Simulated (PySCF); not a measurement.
# How long does PBE0 take for C5H5NO?

C5H5NO (SMILES O=c1cccc[nH]1) has 12 atoms, and is taken here as neutral and with spin multiplicity 1. A run at the PBE0-D3(BJ)/def2-TZVP level (247 basis functions) needed 11 s in PySCF, on 1 thread of an Intel Xeon Platinum 8581C (Emerald Rapids). Every run below took under a minute.

Neighbour distances include: C–O 1.22 Å, C–N 1.36 to 1.40 Å, C–C 1.36 to 1.45 Å, N–H 1.02 Å. Single points, run with PySCF 2.14.0 (with in-house routines). Settings: def2-TZVP (247 functions); density fitting. Hardware for each run: 1 thread of an Intel Xeon Platinum 8581C (Emerald Rapids).
- LDA: 22 s; energy −320.91964 hartree, HOMO–LUMO gap 3.28 eV, dipole 4.16 D
- PBE-D3(BJ): 25 s; energy −323.27342 hartree, HOMO–LUMO gap 3.31 eV, dipole 4.07 D
- BHandHLYP: 12 s; energy −323.45415 hartree, HOMO–LUMO gap 7.03 eV, dipole 4.49 D
- PBE0-D3(BJ): 11 s; energy −323.28307 hartree, HOMO–LUMO gap 5.18 eV, dipole 4.26 D

At the same numerical settings on the same kind of machine, PBE0-D3(BJ) took about 0.44 times as long as PBE-D3(BJ). A ratio under one can come from fewer iterations or a quieter host.

Each time is the wall time of a single run on a host shared with other jobs, which makes it rough. Results belong to these settings; their convergence is not shown here.
